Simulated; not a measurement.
# What PBEsol and r²SCAN cost for PtTl2Br4

The system is a crystal of composition PtTl2Br4. A relaxation of cell and atoms at the r²SCAN+rVV10 level (7 atoms, 6×6×4 k mesh) needed 2.1 min, on 4 threads of an Arm Neoverse V1. Every run below took under five minutes.

Starting cell: 7 atoms, space group C2/m, edges of 6.520, 6.520 and 8.323 Å, angles of 112.6°, 112.6° and 37.5°, 28.14 Å³ per atom. Relaxation of cell and atoms, computed with an electronic-structure code. Further output: fields on a grid. Settings: plane waves to 500 eV with PAW; a 6×6×4 k mesh; no spin polarisation. r²SCAN+rVV10 took 2.1 min on 4 threads of an Arm Neoverse V1. Result: relaxed volume 28.86 Å³/atom, no gap.

Starting cell: 7 atoms, space group P1, edges of 6.471, 6.510 and 8.303 Å, angles of 112.9°, 113.5° and 37.3°, 27.56 Å³ per atom. Relaxation of cell and atoms, computed with an electronic-structure code. Settings: plane waves to 420 eV with PAW; a 4×4×2 k mesh; no spin polarisation. PBEsol took 2.4 min on 4 threads of an Arm Neoverse V1. Result: relaxed volume 28.73 Å³/atom, gap 1.13 eV.

The r²SCAN+rVV10 run was launched with `dft run input.yaml --threads 4 --pin off --max-ram 4608MiB --backend cpu --events-out ev --progress --plain --runs-dir out`.

Times are wall-clock times, each measured once on a host shared with other jobs, which makes it rough. The times of the program are those of a development build of December 2026. Gaps are read on the k mesh, which can miss the band edges. Results belong to these settings; their convergence is not shown here.
